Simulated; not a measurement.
# What revPBE and revPBE0 cost for GaI3

GaI3 has 4 atoms, and is taken here with a charge of −1 and with spin multiplicity 2. A run at the revPBE0-D3(BJ)-ATM/def2-mTZVPP level (144 basis functions) took 14 s, on 2 threads of an Intel Xeon Platinum 8488C (Sapphire Rapids). Every run below took under a minute.

Neighbour distances: Ga–I 2.47 Å. Single point with forces, computed with an electronic-structure code. Settings: def2-mTZVPP (144 functions); unrestricted; no search from other starts; core potential. revPBE0-D3(BJ)-ATM took 14 s on 2 threads of an Intel Xeon Platinum 8488C (Sapphire Rapids). Result: energy −2817.94572 hartree.

Neighbour distances: Ga–I 2.47 Å. Single point with forces, run with an electronic-structure code. Settings: def2-TZVP (198 functions); unrestricted; core potential. revPBE took 3.1 s on 4 threads of an Intel Xeon Platinum 8581C (Emerald Rapids). Result: energy −2818.16283 hartree.

The revPBE0-D3(BJ)-ATM/def2-mTZVPP run was launched with `dft run in.yaml --threads 2 --pin off --events-out ev --progress --plain --max-ram 4352MiB`.

Times are wall-clock times, each measured once on a host shared with other jobs, which makes it rough. The program was a development build of December 2026, and later builds may differ in speed. Unless noted, its times include a search for a lower state from other starts. The results hold for the settings shown, and need not be converged.
